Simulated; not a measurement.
# Timings for CH3BO2S: LDA and CCSD(T)

CH3BO2S has 8 atoms, and is taken here with a charge of +1 and with spin multiplicity 2. A run at the CCSD(T)/STO-3G level (32 basis functions) needed 3.8 s, on 2 threads of an Arm Neoverse V1. Every run below took under a minute.

Neighbour distances include: B–S 1.75 Å, C–O 1.20 to 1.35 Å, B–C 1.61 Å, S–H 1.35 Å. Single point, computed with an electronic-structure code. Settings: aug-cc-pVTZ (303 functions); unrestricted. LDA took 20 s on 2 threads of an Arm Neoverse V1. Result: energy −610.08243 hartree.

Another geometry was used too. Neighbour distances include: B–S 1.80 Å, C–O 1.22 to 1.29 Å, B–C 1.58 Å, S–H 1.32 Å. The geometry need not be a minimum. Single point, run with an electronic-structure code. Settings: STO-3G (32 functions); unrestricted; density fitting. CCSD(T) (9 frozen orbitals) took 3.8 s on 2 threads of an Arm Neoverse V1. Result: energy −604.41788 hartree, correlation energy −0.26847 hartree.

The CCSD(T)/STO-3G run was launched with `dft run in.yaml --threads 2 --pin off --events-out ev --progress --plain --max-ram 4352MiB`.

Each time is the wall time of a single run on a host shared with other jobs, which makes it rough. The program was a development build of December 2026, and later builds may differ in speed. Unless noted, its times include a search for a lower state from other starts. Results belong to these settings; their convergence is not shown here.
